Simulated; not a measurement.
The cost of calculations on Si52Sb

The system is a supercell of composition Si52Sb with a charge of −2 per cell. A run at the HSE06 level (53 atoms, 1×1×1 shifted k mesh) took 3.2 min, on 8 threads of an Intel Xeon Platinum 8259CL (Cascade Lake), building on an earlier run.

Cell: 53 atoms, edges of 11.603 Å, angles of 60°, 20.84 Å³ per atom. Single points with forces, run with an electronic-structure code. Settings: spin-polarised; total moment held. Each run used 8 threads of an Intel Xeon Platinum 8259CL (Cascade Lake).

Method  Basis                         k mesh         Gap (eV)  Largest force (eV/Å)  Net moment (μB)  Wall time  Notes
r²SCAN  PAW (an earlier set), 500 eV  2×2×2 shifted  none      0.263                 1.00             86 s
HSE06   PAW (an earlier set), 420 eV  1×1×1 shifted  –         0.773                 –                3.2 min    started from an earlier run; also populations, field gradients and analysis of states

No cost ratio is given, since the runs differ in settings. At one k point in this cell, the results of HSE06 may be off.

The HSE06 run was launched with:
    dft run input.yaml --threads 8 --pin off --max-ram 18841MiB --backend cpu --events-out ev --progress --plain --runs-dir out

Each time is the wall time of a single run on a host shared with other jobs, which makes it rough. The program was a development build of December 2026, and later builds may differ in speed. With spin, its times can include a search for a lower state. Results belong to these settings; their convergence is not shown here.
